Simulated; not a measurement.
# What HF and r²SCAN cost for SnSi2NH7O

SnSi2NH7O (SMILES N[SiH2]O[SiH2][SnH]) has 12 atoms, and is taken here as neutral and with spin multiplicity 1. A run at the r²SCAN-D4/def2-SVP level (125 basis functions) took 3.6 s, on 2 threads of an Arm Neoverse V1. Every run below took under ten seconds.

Neighbour distances include: Sn–Si 2.62 Å, Si–O 1.60 to 1.66 Å, Si–N 1.71 Å, Sn–H 1.80 Å. Single points, computed with an electronic-structure code. Each run used 2 threads of an Arm Neoverse V1.

| Method | Basis | Energy (hartree) | HOMO–LUMO gap (eV) | Wall time | Notes |
| --- | --- | --- | --- | --- | --- |
| r²SCAN-D4 | def2-SVP (125 functions) | −927.21148 | 2.03 | 3.6 s | no search from other starts; core potential |
| HF | STO-3G (62 functions) | −6666.16078 | – | 0.76 s |  |

No ratio is drawn from the two times, since the runs differ in settings.

The r²SCAN-D4/def2-SVP run was launched with `dft run input.yaml --threads 2 --pin off --max-ram 5220MiB --events-out events.jsonl --progress --plain --runs-dir runs`.

Times are wall-clock times, each measured once on a shared host, where other jobs can slow it. The program was a development build of December 2026, and later builds may differ in speed. Unless noted, its times include a search for a lower state from other starts. Results belong to these settings; their convergence is not shown here.
